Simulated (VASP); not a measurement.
# How long does PBE0 take for HF3?

The system is a crystal of composition HF3. A run at the PBE0 level (8 atoms, 3×3×2 k mesh) finished in 29 min in VASP, with 1 MPI rank on an Intel Xeon Platinum 8375C (Ice Lake).

Cell: 8 atoms, space group Ama2, edges of 3.871, 3.871 and 6.278 Å, angles of 90°, 90° and 112.9°, 10.83 Å³ per atom. Single points with forces, stress and fields on a grid, computed with VASP 6.6.1. Settings: no spin polarisation.

| Method | Basis | k mesh | Gap (eV) | Pressure (GPa) | Largest force (eV/Å) | Wall time | Hardware |
| --- | --- | --- | --- | --- | --- | --- | --- |
| PBE | PAW (F, H), 600 eV | 9×9×5 | none | −7.6 | 2.880 | 2.5 min | 1 MPI rank, AMD EPYC (Zen 5) |
| PBE0 | PAW (F, H), 520 eV | 3×3×2 | none | −11.2 | 3.108 | 29 min | 1 MPI rank, Intel Xeon Platinum 8375C (Ice Lake) |

No cost ratio is given, since the runs differ in hardware and settings. The forces show that the atoms are well away from equilibrium. The time of PBE0 includes a first step with PBE, which took 19 s.

Each step of the PBE0 run was launched with `mpirun -np 1 vasp_std > vasp.out`.

Each time is the wall time of a single run on a shared host, where other jobs can slow it. The 3×3×2 mesh is coarse, and a denser one would cost more. The results hold for the settings shown, and need not be converged.
